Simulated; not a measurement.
# How long does HSE06 take for Ta8O20F?

The system is a supercell of composition Ta8O20F. A run at the HSE06 level (29 atoms, 1×1×1 shifted k mesh) finished in 30 s, on one NVIDIA H100 GPU and 2 threads of an AMD EPYC 7R13 (Zen 3). Every run below took under a minute.

Cell: 29 atoms, edges of 12.505, 6.727 and 13.272 Å, angles of 68.6°, 30.1° and 81.3°, 16.82 Å³ per atom. Single points with forces, run with an electronic-structure code. Settings: spin-polarised; total moment held. Each one ran with one NVIDIA H100 GPU and 2 threads of an AMD EPYC 7R13 (Zen 3).

| Method | Basis | k mesh | Gap (eV) | Largest force (eV/Å) | Net moment (μB) | Wall time |
| --- | --- | --- | --- | --- | --- | --- |
| PBEsol | PAW (an earlier set), 420 eV | 2×2×2 shifted | 0.21 | 0.086 | 1.00 | 33 s |
| r²SCAN | PAW (an earlier set), 500 eV | 1×1×1 shifted | 0.65 | 0.710 | 1.00 | 21 s |
| HSE06 | PAW (an earlier set), 420 eV | 1×1×1 shifted | 1.80 | 1.345 | 1.00 | 30 s |

No ratio to PBEsol is drawn for r²SCAN or HSE06, since the runs differ in settings.

Each time is the wall time of a single run on a shared host, where other jobs can slow it. Other jobs may have used the GPU too. The program was a development build of December 2026, and later builds may differ in speed. With spin, its times can include a search for a lower state. Gaps lie between the cell's highest filled and lowest empty level on the k mesh. The 1×1×1 mesh is coarse, and a denser one would cost more. Results belong to these settings; their convergence is not shown here.
